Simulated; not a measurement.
# What HF and r²SCAN cost for C4H9FO3

C4H9FO3 (SMILES COC(CO)OCF) has 17 atoms, and is taken here as neutral and with spin multiplicity 1. A run at the r²SCAN-D4/def2-SVP level (157 basis functions) took 1.9 s, on 4 threads of an Arm Neoverse V1.

Neighbour distances include: C–F 1.38 Å, C–O 1.37 to 1.43 Å, C–C 1.54 Å, O–H 0.96 Å. Single points, computed with an electronic-structure code. Hardware for each run: 4 threads of an Arm Neoverse V1.
- r²SCAN-D4 (def2-SVP, 157 functions; no search from other starts): 1.9 s; energy −482.70610 hartree
- HF (STO-3G, 49 functions): 0.22 s; energy −474.40851 hartree

No ratio is drawn from the two times, since the runs differ in settings.

The r²SCAN-D4/def2-SVP run was launched with `dft run input.yaml --threads 4 --pin off --max-ram 7830MiB --events-out events.jsonl --progress --plain --runs-dir runs`.

Times are wall-clock times, each measured once on a host shared with other jobs, which makes it rough. The program was a development build of December 2026, and later builds may differ in speed. Unless noted, its times include a search for a lower state from other starts. Results belong to these settings; their convergence is not shown here.
